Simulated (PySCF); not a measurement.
The cost of calculations on Ge3NH9

Ge3NH9 (SMILES [NH2][GeH2][GeH2][GeH3]) has 13 atoms, and is taken here as neutral and with spin multiplicity 1. A TDDFT calculation at the PBE0/def2-SVPD level (206 basis functions) took 37 s in PySCF, on 1 thread of an Arm Neoverse V2. Every run below took under a minute.

Neighbour distances: Ge–Ge 2.38 to 2.39 Å, Ge–N 1.82 Å, Ge–H 1.50 to 1.53 Å, N–H 1.01 Å. TDDFT calculations with polarisability, computed with PySCF 2.14.0 (with in-house routines). Settings: density fitting. Each run used 1 thread of an Arm Neoverse V2.

Method  Basis                        Lowest singlet excitation (eV)  HOMO–LUMO gap (eV)  Wall time  Notes
PW91    aug-cc-pVDZ (212 functions)  4.53                            4.46                40 s       6 singlets; Tamm–Dancoff
PBE0    def2-SVPD (206 functions)    5.50                            6.73                37 s       6 singlets and 2 triplets; also fields on a grid

No ratio is drawn from the two times, since the runs differ in settings.

Times are wall-clock times, each measured once on a shared host, where other jobs can slow it. Results belong to these settings; their convergence is not shown here.
